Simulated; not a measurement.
# C7H8ClGa at 10 levels of theory: results, times and hardware

C7H8ClGa (SMILES [CH3][Ga]([Cl])[c]1ccccc1) has 17 atoms, and is taken here as neutral and with spin multiplicity 1. A run at the CCSD(T)/def2-TZVPP level (419 basis functions) took 24 s, on one NVIDIA H100 GPU and 2 threads of an AMD EPYC 7R13 (Zen 3). Every run below took under a minute.

Neighbour distances: Ga–Cl 2.17 Å, Ga–C 1.94 to 1.95 Å, C–C 1.39 to 1.40 Å, C–H 1.08 to 1.09 Å. Single points, run with an electronic-structure code. Each run used one NVIDIA H100 GPU and 2 threads of an AMD EPYC 7R13 (Zen 3).

| Method | Basis | Energy (hartree) | Correlation energy (hartree) | HOMO–LUMO gap (eV) | Dipole (D) | Wall time | Notes |
| --- | --- | --- | --- | --- | --- | --- | --- |
| LDA | def2-TZVPP (419 functions) | −2649.76417 | – | 4.24 | – | 6.0 s |  |
| BLYP-D4 | def2-TZVPP (419 functions) | −2656.77692 | – | 4.23 | – | 6.5 s |  |
| B97M-V | def2-TZVPP (419 functions) | −2656.32777 | – | 4.55 | – | 7.5 s |  |
| r²SCAN-D4 | def2-TZVPP (419 functions) | −2656.60235 | – | 4.63 | 2.89 | 8.0 s | also forces |
| HSE06-D4 | def2-TZVPP (419 functions) | −2656.05499 | – | 5.30 | – | 7.0 s |  |
| LC-ωPBE | def2-TZVPP (419 functions) | −2656.21853 | – | 10.57 | – | 9.6 s |  |
| PBE0-D4 | def2-TZVPP (419 functions) | −2656.07992 | – | 6.06 | – | 4.9 s |  |
| PBE-QIDH | def2-TZVPP (419 functions) | −2655.60169 | – | – | – | 8.0 s | 21 frozen orbitals |
| MP2 | def2-QZVPP (798 functions) | −2654.60133 | −1.86880 | – | – | 20 s | 21 frozen orbitals |
| CCSD(T) | def2-TZVPP (419 functions) | −2654.31913 | −1.65028 | – | – | 24 s | 21 frozen orbitals |

No ratio to LDA/def2-TZVPP is drawn for the higher levels, because of different settings or a GPU on a shared host. A busy host probably lengthened several of these runs.

The CCSD(T)/def2-TZVPP run was launched with `dft run in.yaml --threads 2 --pin off --events-out ev --progress --plain --max-ram 32768MiB --backend cuda --devices 0, --max-vram 18GiB`.

Each time is the wall time of a single run on a shared host, where other jobs can slow it. Other jobs may have used the GPU too. The program was a development build of December 2026, and later builds may differ in speed. Unless noted, its times include a search for a lower state from other starts. The results hold for the settings shown, and need not be converged.
